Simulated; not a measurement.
B3SiHBr: results and run times by method

B3SiHBr (SMILES [SiH]B1[B]B1Br) has 6 atoms, and is taken here as neutral and with spin multiplicity 2. A run at the r²SCAN-D4/def2-SVP level (97 basis functions) finished in 9.6 s, on 2 threads of an Arm Neoverse V1. Every run below took under ten seconds.

Neighbour distances: B–Br 1.91 Å, B–Si 1.85 Å, B–B 1.48 to 1.77 Å, Si–H 1.48 Å. Single points, computed with an electronic-structure code. Settings: unrestricted. Hardware for each run: 2 threads of an Arm Neoverse V1.

Method     Basis                    Energy (hartree)  Wall time  Notes
r²SCAN-D4  def2-SVP (97 functions)  −2938.07228       9.6 s      no search from other starts
HF         STO-3G (43 functions)    −2903.72224       4.2 s

No ratio is drawn from the two times, since the runs differ in settings. ⟨S²⟩ of the unrestricted determinant reaches 1.95, against 0.75 for a pure spin state.

The r²SCAN-D4/def2-SVP run was launched with:
    dft run input.yaml --threads 2 --pin off --max-ram 4350MiB --events-out events.jsonl --progress --plain --runs-dir runs

Each time is the wall time of a single run on a host shared with other jobs, which makes it rough. The program was a development build of December 2026, and later builds may differ in speed. Unless noted, its times include a search for a lower state from other starts. The results hold for the settings shown, and need not be converged.
